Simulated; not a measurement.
# What PBE and CCSD(T) cost for CCuO

CCuO has 3 atoms, and is taken here with a charge of −1 and with spin multiplicity 1. A run at the CCSD(T)/def2-TZVPD level (125 basis functions) took 3.7 s, on 4 threads of an Arm Neoverse V2, building on an earlier run. Every run below took under ten seconds.

Neighbour distances: Cu–C 1.86 Å, C–O 1.15 Å. Single points, run with an electronic-structure code. Settings: def2-TZVPD (125 functions). Each run used 4 threads of an Arm Neoverse V2.

| Method | Energy (hartree) | Correlation energy (hartree) | HOMO–LUMO gap (eV) | Wall time | Notes |
| --- | --- | --- | --- | --- | --- |
| PBE-D4 | −1753.53663 | – | 0.78 | 0.70 s | no search from other starts; started from an earlier run |
| r²SCAN-D4 | −1753.82039 | – | 1.02 | 1.4 s | no search from other starts; started from an earlier run |
| PBE0-D4 | −1753.50748 | – | 2.05 | 0.75 s |  |
| CCSD(T) | −1752.47087 | −0.83037 | – | 3.7 s | 11 frozen orbitals; no search from other starts; started from an earlier run |

No ratio to PBE-D4 is drawn for r²SCAN-D4, PBE0-D4 or CCSD(T), because of different settings or a start from an earlier run. The highest filled level lies above zero in at least one run, where the extra charge is then held only by the finite basis.

The CCSD(T) run was launched with `dft run in.yaml --threads 4 --pin off --events-out ev --progress --plain --max-ram 3916MiB`.

Times are wall-clock times, each measured once on a shared host, where other jobs can slow it. The times of the program are those of a development build of December 2026. Unless noted, its times include a search for a lower state from other starts. The results hold for the settings shown, and need not be converged.
